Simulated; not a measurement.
# Timings for Al32NH3O48: PBE, HSE06 and more

The system is a slab of composition Al32NH3O48. A run at the HSE06-D3(BJ) level (84 atoms, 1×1×1 k mesh) took 46 s, on 8 threads of an Intel Xeon 6975P-C (Granite Rapids).

Cell: 84 atoms, edges of 9.518, 9.518 and 23.672 Å, angles of 90°, 90° and 120°. Single points, run with an electronic-structure code. Settings: a 1×1×1 k mesh; no spin polarisation. Hardware for each run: 8 threads of an Intel Xeon 6975P-C (Granite Rapids).

| Method | Basis | Gap (eV) | Largest force (eV/Å) | Wall time | Notes |
| --- | --- | --- | --- | --- | --- |
| PBE | PAW, 420 eV | 0.45 | 6.452 | 3.5 s | also forces |
| revPBE-D3(BJ) | PAW, 420 eV | 0.45 | 6.521 | 3.5 s | also forces |
| r²SCAN | PAW, 500 eV | 0.76 | 7.258 | 18 s | also forces |
| HSE06-D3(BJ) | PAW, 420 eV | 1.57 | – | 46 s |  |

No ratio to PBE is drawn for r²SCAN or HSE06-D3(BJ), since the runs differ in settings. From PBE to HSE06-D3(BJ) the gap goes from 0.45 to 1.57 eV. The forces show that the atoms are well away from equilibrium.

The HSE06-D3(BJ) run was launched with `dft run input.yaml --threads 8 --pin off --max-ram 15360MiB --backend cpu --events-out ev --progress --plain --runs-dir out`.

Each time is the wall time of a single run on a host shared with other jobs, which makes it rough. The times of the program are those of a development build of December 2026. Gaps lie between the cell's highest filled and lowest empty level on the k mesh. The 1×1×1 mesh is coarse, and a denser one would cost more. Results belong to these settings; their convergence is not shown here.
